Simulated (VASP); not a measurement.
What LDA and r²SCAN cost for VN2

The system is a crystal of composition VN2. A relaxation of cell and atoms at the r²SCAN level (6 atoms, 12×12×12 k mesh) finished in 50 min in VASP, with 1 MPI rank on an AMD EPYC (Zen 5).

Starting cell: 6 atoms, space group I4/mcm, edges of 3.932 Å, angles of 113.7°, 113.7° and 101.4°, 7.68 Å³ per atom. Relaxations of cell and atoms, run with VASP 6.6.1. Settings: plane waves to 600 eV with PAW (N, V_sv); a 12×12×12 k mesh; no spin polarisation.

Method  Relaxed volume (Å³/atom)  Gap (eV)  Wall time  Hardware
LDA     7.28                      none      11 min     1 MPI rank, Intel Xeon
PBEsol  7.44                      none      8.5 min    1 MPI rank, Intel Xeon
r²SCAN  7.58                      none      50 min     1 MPI rank, AMD EPYC (Zen 5)

No ratio to LDA is drawn for r²SCAN, since the runs differ in hardware. The cell relaxes to 7.58 Å³ per atom with r²SCAN, against 7.28 with LDA. The time of r²SCAN includes a first step with PBE, which took 2.4 min.

Each step of the r²SCAN run was launched with:
    mpirun -np 1 vasp_std > vasp.out

Each time is the wall time of a single run on a host shared with other jobs, which makes it rough. Results belong to these settings; their convergence is not shown here.
